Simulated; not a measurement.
# How long does CCSD(T) take for C3H7B2F?

C3H7B2F (SMILES BB(F)C=CC) has 13 atoms, and is taken here as neutral and with spin multiplicity 1. A run at the CCSD(T)/def2-TZVPP level (284 basis functions) took 6.0 min, on 4 threads of an Arm Neoverse V1.

Neighbour distances include: B–F 1.35 Å, C–C 1.34 to 1.48 Å, B–C 1.55 Å, B–B 1.68 Å. Single points, computed with an electronic-structure code. Hardware for each run: 4 threads of an Arm Neoverse V1.

| Method | Basis | Energy (hartree) | Correlation energy (hartree) | HOMO–LUMO gap (eV) | Dipole (D) | Wall time | Notes |
| --- | --- | --- | --- | --- | --- | --- | --- |
| PBE-D4 | def2-TZVPP (284 functions) | −267.83404 | – | 3.63 | 2.01 | 3.2 s | also forces |
| r²SCAN-D4 | def2-TZVPP (284 functions) | −268.02642 | – | 4.33 | 2.03 | 6.5 s | also forces |
| B3LYP-D4 | def2-TZVPP (284 functions) | −268.21215 | – | 5.55 | 1.98 | 6.5 s | also forces |
| PBE0-D4 | def2-TZVPP (284 functions) | −267.86633 | – | 6.01 | – | 3.6 s |  |
| ωB97X-V | def2-TZVPP (284 functions) | −268.09939 | – | 10.53 | – | 10 s |  |
| B2PLYP | def2-TZVPP (284 functions) | −267.96194 | – | – | – | 8.0 s | 6 frozen orbitals |
| MP2 | def2-QZVPP (552 functions) | −267.61563 | −0.99749 | – | – | 39 s | 6 frozen orbitals |
| CCSD(T) | def2-TZVPP (284 functions) | −267.62487 | −1.01864 | – | – | 6.0 min | 6 frozen orbitals |

On like hardware and at like settings, r²SCAN-D4/def2-TZVPP took about 2.0 times as long as PBE-D4/def2-TZVPP, and B3LYP-D4/def2-TZVPP about 2.0 times. No ratio to PBE-D4/def2-TZVPP is drawn for the other higher levels, since the runs differ in settings.

The CCSD(T)/def2-TZVPP run was launched with `dft run in.yaml --threads 4 --pin off --events-out ev --progress --plain --max-ram 10444MiB`.

Times are wall-clock times, each measured once on a shared host, where other jobs can slow it. The program was a development build of December 2026, and later builds may differ in speed. Unless noted, its times include a search for a lower state from other starts. The results hold for the settings shown, and need not be converged.
